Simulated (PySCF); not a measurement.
# C7H7N at 2 levels of theory: results, times and hardware

C7H7N (SMILES N#CC12C=CCC1C2) has 15 atoms, and is taken here as neutral and with spin multiplicity 1. An NMR calculation at the PBE0/pcSseg-1 level (171 basis functions) needed 29 s in PySCF, on 1 thread of an Arm Neoverse V1.

Neighbour distances: C–N 1.15 Å, C–C 1.33 to 1.53 Å, C–H 1.08 to 1.09 Å. NMR calculations with field gradients, computed with PySCF 2.14.0 (with in-house routines). Settings: pcSseg-1 (171 functions); density fitting. Each run used 1 thread of an Arm Neoverse V1.
- BHandHLYP: 22 s; mean C shielding 111.5 ppm, mean H shielding 28.93 ppm, HOMO–LUMO gap 9.20 eV
- PBE0 (also fields on a grid): 29 s; mean C shielding 111.3 ppm, mean H shielding 28.68 ppm, HOMO–LUMO gap 7.11 eV

No cost ratio is given, since the runs differ in settings.

Times are wall-clock times, each measured once on a host shared with other jobs, which makes it rough. The results hold for the settings shown, and need not be converged.
